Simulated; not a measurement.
How long does r²SCAN take for Na3Au?

The system is a crystal of composition Na3Au. A run at the r²SCAN level (4 atoms, 12×12×12 k mesh) needed 75 s, on 1 thread of an Arm Neoverse V2. Every run below took under five minutes.

Cell: 4 atoms, space group Fm-3m, edges of 5.208 Å, angles of 60°, 24.98 Å³ per atom. Single points with forces, stress, bands on a path, DOS, Bader charges and populations, run with an electronic-structure code. Settings: a 12×12×12 k mesh; no spin polarisation. Hardware for each run: 1 thread of an Arm Neoverse V2.

Method  Basis        Gap (eV)  Pressure (GPa)  Wall time  Notes
PBE     PAW, 420 eV  none      0.0             43 s       also fields on a grid
PBEsol  PAW, 420 eV  none      −1.0            42 s
r²SCAN  PAW, 500 eV  none      −0.9            75 s       also fields on a grid

No ratio to PBE is drawn for r²SCAN, since the runs differ in settings.

Starting cell: 4 atoms, space group Fm-3m, edges of 5.063 Å, angles of 60°, 22.95 Å³ per atom. Relaxation of cell and atoms, run with an electronic-structure code. Settings: plane waves to 500 eV with PAW; a 10×10×10 k mesh; no spin polarisation. r²SCAN took 1.8 min on 1 thread of an Arm Neoverse N1. Result: relaxed volume 23.81 Å³/atom, no gap.

The r²SCAN (single point) run was launched with:
    dft run input.yaml --threads 1 --pin off --max-ram 2560MiB --backend cpu --events-out ev --progress --plain --runs-dir out

Times are wall-clock times, each measured once on a shared host, where other jobs can slow it. The program was a development build of December 2026, and later builds may differ in speed. The results hold for the settings shown, and need not be converged.
